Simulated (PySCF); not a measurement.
# Timings for C8H8BrO2: BP86 and ωB97X

C8H8BrO2 (SMILES Cc1ccc(C([O-])O)cc1Br) has 19 atoms, and is taken here with a charge of −1 and with spin multiplicity 1. A run at the ωB97X-D3(BJ)/ma-def2-SVP level (256 basis functions) took 35 s in PySCF, on 1 thread of an Arm Neoverse V1. Every run below took under a minute.

Neighbour distances include: C–Br 1.92 Å, C–O 1.30 to 1.48 Å, C–C 1.39 to 1.55 Å, O–H 0.97 Å. Single points, computed with PySCF 2.14.0 (with in-house routines). Settings: density fitting. Each run used 1 thread of an Arm Neoverse V1.
- BP86-D3(BJ) (cc-pVDZ, 207 functions): 53 s; energy −3034.59605 hartree, HOMO–LUMO gap 1.77 eV
- ωB97X-D3(BJ) (ma-def2-SVP, 256 functions): 35 s; energy −3033.77581 hartree, HOMO–LUMO gap 7.36 eV

No ratio is drawn from the two times, since the runs differ in settings. The highest filled level lies above zero in at least one run, where the extra charge is then held only by the finite basis.

Each time is the wall time of a single run on a shared host, where other jobs can slow it. Results belong to these settings; their convergence is not shown here.
